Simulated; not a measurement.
# What r²SCAN and PBE0 cost for CH5NSSi

CH5NSSi has 9 atoms, and is taken here as neutral and with spin multiplicity 1. A geometry optimisation at the PBE0-D4/def2-SVP level (89 basis functions) took 20 s, on 2 threads of an Arm Neoverse V2. Every run below took under a minute.

Neighbour distances at the start include: C–S 1.62 Å, Si–N 1.71 Å, C–N 1.36 Å, S–H 1.38 Å. Geometry optimisation, computed with an electronic-structure code. Settings: def2-SVP (89 functions). PBE0-D4 took 20 s on 2 threads of an Arm Neoverse V2. Result: energy −782.83734 hartree, dipole 1.47 D.

Neighbour distances at the start include: C–S 1.63 Å, Si–N 1.77 Å, C–N 1.33 Å, S–H 1.38 Å. Geometry optimisation, run with an electronic-structure code. Settings: 6-31G* (78 functions); unrestricted. r²SCAN-D4 took 47 s on 2 threads of an Intel Xeon Platinum 8488C (Sapphire Rapids). Result: energy −783.33919 hartree, dipole 1.82 D.

The PBE0-D4/def2-SVP run was launched with `dft run input.yaml --threads 2 --pin off --max-ram 3072MiB --backend cpu --events-out ev --progress --plain --runs-dir out`.

Each time is the wall time of a single run on a shared host, where other jobs can slow it. The times of the program are those of a development build of December 2026. Unless noted, its times include a search for a lower state from other starts. The results hold for the settings shown, and need not be converged.
